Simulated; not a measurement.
NaW32S64 at 3 levels of theory: results, times and hardware

The system is a supercell of composition NaW32S64 with a charge of +1 per cell. A run at the HSE06 level (97 atoms, 1×1×1 shifted k mesh) took 44 s, on one NVIDIA H100 GPU and 5 threads of an AMD EPYC 7R13 (Zen 3), building on an earlier run.

Cell: 97 atoms, edges of 12.508, 12.508 and 12.165 Å, angles of 90°, 90° and 120°, 16.99 Å³ per atom. Single points with forces, computed with an electronic-structure code. Settings: no spin polarisation. Each one ran with one NVIDIA H100 GPU and 5 threads of an AMD EPYC 7R13 (Zen 3).

Method  Basis                         k mesh         Gap (eV)  Largest force (eV/Å)  Wall time  Notes
PBE     PAW (an earlier set), 420 eV  2×2×2 shifted  1.23      0.043                 30 s       started from an earlier run; also populations and analysis of states
r²SCAN  PAW (an earlier set), 500 eV  1×1×1 shifted  1.59      0.305                 25 s
HSE06   PAW (an earlier set), 420 eV  1×1×1 shifted  2.04      0.518                 44 s       started from an earlier run; also populations and analysis of states

No ratio to PBE is drawn for r²SCAN or HSE06, since the runs differ in settings. A busy host probably lengthened the run of r²SCAN.

Times are wall-clock times, each measured once on a shared host, where other jobs can slow it. Other jobs may have used the GPU too. The program was a development build of December 2026, and later builds may differ in speed. Gaps lie between the cell's highest filled and lowest empty level on the k mesh. The results hold for the settings shown, and need not be converged.
